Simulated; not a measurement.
# The cost of calculations on C2H4S2

C2H4S2 has 8 atoms, and is taken here with a charge of −1 and with spin multiplicity 2. A run at the r²SCAN/ANO-RCC-VTZP level (184 basis functions) finished in 62 s, on 2 threads of an Arm Neoverse V2. Every run below took under five minutes.

Neighbour distances: S–S 2.07 Å, C–S 1.79 Å, C–C 1.50 Å, C–H 1.09 Å. Single point with forces, run with an electronic-structure code. Settings: cc-pVDZ (84 functions); unrestricted. wPBEh took 2.9 s on 2 threads of an Arm Neoverse V2. Result: energy −874.63153 hartree.

Another geometry was used too. Neighbour distances: S–S 1.96 Å, C–S 1.72 to 1.93 Å, C–C 1.45 Å, C–H 0.93 to 1.20 Å. The geometry need not be a minimum. Single point with forces, computed with an electronic-structure code. Settings: ANO-RCC-VTZP (184 functions); unrestricted. r²SCAN took 62 s on 2 threads of an Arm Neoverse V2. Result: energy −877.09576 hartree.

The r²SCAN/ANO-RCC-VTZP run was launched with `dft run in.yaml --threads 2 --pin off --events-out ev --progress --plain --max-ram 4352MiB`.

Each time is the wall time of a single run on a host shared with other jobs, which makes it rough. The program was a development build of December 2026, and later builds may differ in speed. Unless noted, its times include a search for a lower state from other starts. Results belong to these settings; their convergence is not shown here.
